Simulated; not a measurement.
# Ge3O2 at 9 levels of theory: results, times and hardware

Ge3O2 has 5 atoms, and is taken here as neutral and with spin multiplicity 1. A run at the CCSD(T)/def2-SVP level (124 basis functions) finished in 14 s, on 4 threads of an Arm Neoverse V2, building on an earlier run. Every run below took under a minute.

Neighbour distances: Ge–Ge 2.54 to 2.99 Å, Ge–O 1.93 to 2.19 Å. Single points, computed with an electronic-structure code. Settings: no search from other starts. Each one ran with 4 threads of an Arm Neoverse V2.

| Method | Basis | Energy (hartree) | Correlation energy (hartree) | HOMO–LUMO gap (eV) | Dipole (D) | Wall time | Notes |
| --- | --- | --- | --- | --- | --- | --- | --- |
| PBE-D4 | def2-TZVP (206 functions) | −6380.54230 | – | 2.39 | – | 2.5 s | started from an earlier run |
| r²SCAN-D4 | def2-TZVP (206 functions) | −6381.51288 | – | 2.65 | 0.33 | 6.0 s | started from an earlier run; also forces |
| HF | 6-31G (99 functions) | −6374.80917 | – | 8.10 | – | 0.85 s |  |
| LC-ωPBE | def2-TZVP (206 functions) | −6380.64678 | – | 7.92 | – | 3.3 s | started from an earlier run |
| PBE0-D4 | def2-TZVP (206 functions) | −6380.66667 | – | 3.89 | – | 4.9 s | started from an earlier run |
| ωB97X-V | def2-TZVP (206 functions) | −6380.96494 | – | 7.63 | – | 9.5 s | started from an earlier run |
| MP2 | def2-TZVP (206 functions) | −6377.12049 | −1.19286 | – | – | 5.5 s | 29 frozen orbitals; started from an earlier run |
| RPA@PBE | def2-TZVP (206 functions) | −6377.56566 | −1.74854 | – | – | 4.9 s | 29 frozen orbitals; started from an earlier run |
| CCSD(T) | def2-SVP (124 functions) | −6375.98567 | −1.04564 | – | – | 14 s | 29 frozen orbitals; started from an earlier run |

No ratio to PBE-D4/def2-TZVP is drawn for the higher levels, because of different settings or a start from an earlier run.

The CCSD(T)/def2-SVP run was launched with `dft run in.yaml --threads 4 --pin off --events-out ev --progress --plain --max-ram 4787MiB`.

Each time is the wall time of a single run on a host shared with other jobs, which makes it rough. The times of the program are those of a development build of December 2026. Results belong to these settings; their convergence is not shown here.
